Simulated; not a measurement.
# Timings for C7H5Br: r²SCAN, CCSD(T) and more

C7H5Br (SMILES Brc1ccc2c(c1)C2) has 13 atoms, and is taken here as neutral and with spin multiplicity 1. A run at the CCSD(T)/def2-SVP level (155 basis functions) finished in 52 s, on 4 threads of an Arm Neoverse V1. Every run below took under a minute.

Neighbour distances: C–Br 1.91 Å, C–C 1.35 to 1.50 Å, C–H 1.09 to 1.10 Å. Single points, computed with an electronic-structure code. Hardware for each run: 4 threads of an Arm Neoverse V1.
- MP2 (def2-TZVPP, 335 functions; 16 frozen orbitals): 13 s; energy −2841.76521 hartree, correlation energy −1.38062 hartree
- CCSD(T) (def2-SVP, 155 functions; 16 frozen orbitals): 52 s; energy −2841.00697 hartree, correlation energy −1.22743 hartree

No cost ratio is given, since the runs differ in settings.

Another geometry was used too. Neighbour distances: C–Br 1.91 Å, C–C 1.35 to 1.49 Å, C–H 1.08 Å. Single point, run with an electronic-structure code. Settings: def2-SVP (155 functions); no search from other starts. r²SCAN-D4 took 2.5 s on 4 threads of an Arm Neoverse V1. Result: energy −2843.14096 hartree.

The CCSD(T)/def2-SVP run was launched with `dft run input.yaml --threads 4 --pin off --max-ram 7830MiB --events-out events.jsonl --progress --plain --runs-dir runs`.

Each time is the wall time of a single run on a shared host, where other jobs can slow it. The times of the program are those of a development build of December 2026. Unless noted, its times include a search for a lower state from other starts. The results hold for the settings shown, and need not be converged.
